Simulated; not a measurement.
# The cost of calculations on SrMgNiH4

The system is a periodic cell of composition SrMgNiH4. A relaxation of cell and atoms at the r²SCAN level (28 atoms, 4×4×4 k mesh) took 60 s, on 8 threads of an AMD EPYC 9R14 (Zen 4). Every run below took under five minutes.

Starting cell: 28 atoms, space group P2_13, edges of 6.895 Å, angles of 90°, 11.71 Å³ per atom. Relaxations of cell and atoms, computed with an electronic-structure code. Settings: a 4×4×4 k mesh; no spin polarisation.

| Method | Basis | Relaxed volume (Å³/atom) | Gap (eV) | Wall time | Hardware | Notes |
| --- | --- | --- | --- | --- | --- | --- |
| LDA | PAW, 420 eV | 10.95 | 1.77 | 38 s | 8 threads, Intel Xeon Platinum 8488C (Sapphire Rapids) |  |
| PBEsol | PAW, 420 eV | 11.38 | 1.78 | 30 s | 8 threads, AMD EPYC 9R14 (Zen 4) | also fields on a grid |
| r²SCAN | PAW, 500 eV | 11.60 | 2.12 | 60 s | 8 threads, AMD EPYC 9R14 (Zen 4) |  |

No ratio to LDA is drawn for r²SCAN, since the runs differ in hardware and settings.

The r²SCAN run was launched with `dft run input.yaml --threads 8 --pin off --max-ram 22528MiB --backend cpu --events-out ev --progress --plain --runs-dir out`.

Times are wall-clock times, each measured once on a host shared with other jobs, which makes it rough. The times of the program are those of a development build of December 2026. Gaps are read on the k mesh, which can miss the band edges. The results hold for the settings shown, and need not be converged.
